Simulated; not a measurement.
# LaSn31O64: results and run times by method

The system is a supercell of composition LaSn31O64 with a charge of +1 per cell. A run at the HSE06 level (96 atoms, 1×1×1 k mesh) finished in 31 s, on one NVIDIA H100 GPU and 4 threads of an AMD EPYC 7R13 (Zen 3), building on an earlier run.

Cell: 96 atoms, edges of 11.626, 11.626 and 13.654 Å, angles of 54°, 54° and 71.9°, 12.58 Å³ per atom. Single points with forces, computed with an electronic-structure code. Settings: a 1×1×1 k mesh; no spin polarisation. Each one ran with one NVIDIA H100 GPU and 4 threads of an AMD EPYC 7R13 (Zen 3).

| Method | Basis | Gap (eV) | Largest force (eV/Å) | Wall time | Notes |
| --- | --- | --- | --- | --- | --- |
| PBE | PAW (an earlier set), 420 eV | 0.32 | 0.013 | 3.8 s | started from an earlier run |
| r²SCAN | PAW (an earlier set), 500 eV | 0.29 | 0.433 | 5.1 s |  |
| HSE06 | PAW (an earlier set), 420 eV | 0.45 | 0.486 | 31 s | started from an earlier run; also populations and analysis of states |

No ratio to PBE is drawn for r²SCAN or HSE06, since the runs differ in settings. The gap is 0.13 eV wider with HSE06 than with PBE. At one k point in this cell, the results of HSE06 may be off.

Times are wall-clock times, each measured once on a host shared with other jobs, which makes it rough. Other jobs may have used the GPU too. The program was a development build of December 2026, and later builds may differ in speed. Gaps lie between the cell's highest filled and lowest empty level on the k mesh. Results belong to these settings; their convergence is not shown here.
